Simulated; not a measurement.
# The cost of calculations on SiI3F

SiI3F has 5 atoms, and is taken here as neutral and with spin multiplicity 3, which need not be its ground state. A run at the CCSD(T)/def2-SVP level (110 basis functions) took 2.2 min, on 2 threads of an Arm Neoverse V1. Every run below took under five minutes.

Neighbour distances: I–I 3.27 Å, Si–I 2.49 to 2.94 Å, Si–F 1.62 Å. Single points, computed with an electronic-structure code. Settings: unrestricted; core potential. Hardware for each run: 2 threads of an Arm Neoverse V1.

| Method | Basis | Energy (hartree) | Correlation energy (hartree) | Wall time | Notes |
| --- | --- | --- | --- | --- | --- |
| MP2 | def2-TZVPP (223 functions) | −1280.32736 | −1.82966 | 46 s | 18 frozen orbitals |
| CCSD(T) | def2-SVP (110 functions) | −1278.88503 | −0.65774 | 2.2 min | 18 frozen orbitals |

No ratio is drawn from the two times, since the runs differ in settings.

The CCSD(T)/def2-SVP run was launched with `dft run input.yaml --threads 2 --pin off --max-ram 5220MiB --events-out events.jsonl --progress --plain --runs-dir runs`.

Each time is the wall time of a single run on a host shared with other jobs, which makes it rough. The program was a development build of December 2026, and later builds may differ in speed. Unless noted, its times include a search for a lower state from other starts. The results hold for the settings shown, and need not be converged.
